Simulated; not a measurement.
# The cost of calculations on C5H8O3

C5H8O3 (SMILES COC1CC(C=O)O1) has 16 atoms, and is taken here as neutral and with spin multiplicity 1. A run at the CCSD(T)/def2-SVP level (152 basis functions) took 3.5 min, on 2 threads of an AMD EPYC (Zen 3). Every run below took under five minutes.

Neighbour distances: C–O 1.20 to 1.44 Å, C–C 1.52 to 1.55 Å, C–H 1.10 to 1.12 Å. Single points, run with an electronic-structure code. Each one ran with 2 threads of an AMD EPYC (Zen 3).

| Method | Basis | Energy (hartree) | Correlation energy (hartree) | Wall time | Notes |
| --- | --- | --- | --- | --- | --- |
| MP2 | def2-TZVPP (360 functions) | −420.21414 | −1.51797 | 51 s | 8 frozen orbitals |
| CCSD(T) | def2-SVP (152 functions) | −419.52448 | −1.31770 | 3.5 min | 8 frozen orbitals |

No cost ratio is given, since the runs differ in settings.

Another geometry was used too. Neighbour distances: C–O 1.20 to 1.43 Å, C–C 1.51 to 1.54 Å, C–H 1.09 to 1.11 Å. Single point, run with an electronic-structure code. Settings: def2-SVP (152 functions); no search from other starts. r²SCAN-D4 took 9.6 s on 2 threads of an AMD EPYC (Zen 3). Result: energy −420.40637 hartree, HOMO–LUMO gap 4.20 eV.

The CCSD(T)/def2-SVP run was launched with `dft run input.yaml --threads 2 --pin off --max-ram 5220MiB --events-out events.jsonl --progress --plain --runs-dir runs`.

Times are wall-clock times, each measured once on a shared host, where other jobs can slow it. The program was a development build of December 2026, and later builds may differ in speed. Unless noted, its times include a search for a lower state from other starts. The results hold for the settings shown, and need not be converged.
